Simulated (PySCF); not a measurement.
# What BLYP and PBE0 cost for C3H12AlNS

C3H12AlNS (SMILES C[NH][AlH2-][S+](C)C) has 18 atoms, and is taken here as neutral and with spin multiplicity 1. An NMR calculation at the PBE0/pcSseg-1 level (176 basis functions) finished in 30 s in PySCF, on 1 thread of an Arm Neoverse V1. Every run below took under a minute.

Neighbour distances include: Al–S 2.47 Å, C–S 1.81 Å, Al–N 1.79 Å, C–N 1.46 Å. NMR calculations, run with PySCF 2.14.0 (with in-house routines). Settings: density fitting. Hardware for each run: 1 thread of an Arm Neoverse V1.
- BLYP (cc-pVDZ, 152 functions; also field gradients and a triplet excitation): 22 s; mean C shielding 161.5 ppm, mean H shielding 29.18 ppm, HOMO–LUMO gap 3.44 eV
- B97-2 (pcSseg-1, 176 functions): 19 s; mean C shielding 157.2 ppm, mean H shielding 29.27 ppm, HOMO–LUMO gap 5.46 eV
- PBE0 (pcSseg-1, 176 functions; also field gradients and fields on a grid): 30 s; mean C shielding 158.2 ppm, mean H shielding 29.14 ppm, HOMO–LUMO gap 5.73 eV

No ratio to BLYP/cc-pVDZ is drawn for B97-2/pcSseg-1 or PBE0/pcSseg-1, since the runs differ in settings.

Times are wall-clock times, each measured once on a shared host, where other jobs can slow it. Results belong to these settings; their convergence is not shown here.
